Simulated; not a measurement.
# What LDA and CCSD(T) cost for CH4FNOSi

CH4FNOSi has 9 atoms, and is taken here as neutral and with spin multiplicity 1. A run at the CCSD(T)/def2-TZVPP level (222 basis functions) took 4.7 min, on 2 threads of an Arm Neoverse N1. Every run below took under five minutes.

Neighbour distances include: Si–F 1.59 Å, Si–O 1.65 Å, Si–N 1.70 Å, Si–C 2.20 Å. Single points, run with an electronic-structure code. Each one ran with 2 threads of an Arm Neoverse N1.

| Method | Basis | Energy (hartree) | Correlation energy (hartree) | HOMO–LUMO gap (eV) | Dipole (D) | Wall time | Notes |
| --- | --- | --- | --- | --- | --- | --- | --- |
| LDA | def2-TZVPP (222 functions) | −556.92067 | – | 5.55 | – | 2.7 s |  |
| revPBE-D4 | def2-TZVPP (222 functions) | −559.92188 | – | 5.71 | – | 4.4 s |  |
| B97M-V | def2-TZVPP (222 functions) | −559.91496 | – | 6.31 | – | 20 s |  |
| r²SCAN-D4 | def2-TZVPP (222 functions) | −559.90256 | – | 6.39 | 2.09 | 12 s | also forces |
| HSE06-D4 | def2-TZVPP (222 functions) | −559.63607 | – | 7.24 | – | 7.5 s |  |
| PBE0-D4 | def2-TZVPP (222 functions) | −559.65516 | – | 8.03 | – | 7.0 s |  |
| r²SCAN0-D4 | def2-TZVPP (222 functions) | −559.86399 | – | 8.51 | – | 12 s |  |
| B2PLYP | def2-TZVPP (222 functions) | −559.76244 | – | – | – | 12 s | 9 frozen orbitals |
| MP2 | def2-QZVPP (418 functions) | −559.19100 | −1.04679 | – | – | 45 s | 9 frozen orbitals |
| RPA@PBE | def2-TZVPP (222 functions) | −559.57267 | −1.51389 | – | – | 12 s | 9 frozen orbitals |
| CCSD(T) | def2-TZVPP (222 functions) | −559.14733 | −1.02570 | – | – | 4.7 min | 9 frozen orbitals |

With matching settings and hardware, B2PLYP/def2-TZVPP took about 4.4 times as long as LDA/def2-TZVPP, RPA@PBE/def2-TZVPP about 4.2 times and CCSD(T)/def2-TZVPP about 100 times. No ratio to LDA/def2-TZVPP is drawn for r²SCAN-D4/def2-TZVPP or MP2/def2-QZVPP, since the runs differ in settings.

The CCSD(T)/def2-TZVPP run was launched with `dft run in.yaml --threads 2 --pin off --events-out ev --progress --plain --max-ram 4352MiB`.

Times are wall-clock times, each measured once on a host shared with other jobs, which makes it rough. The times of the program are those of a development build of December 2026. Unless noted, its times include a search for a lower state from other starts. The results hold for the settings shown, and need not be converged.
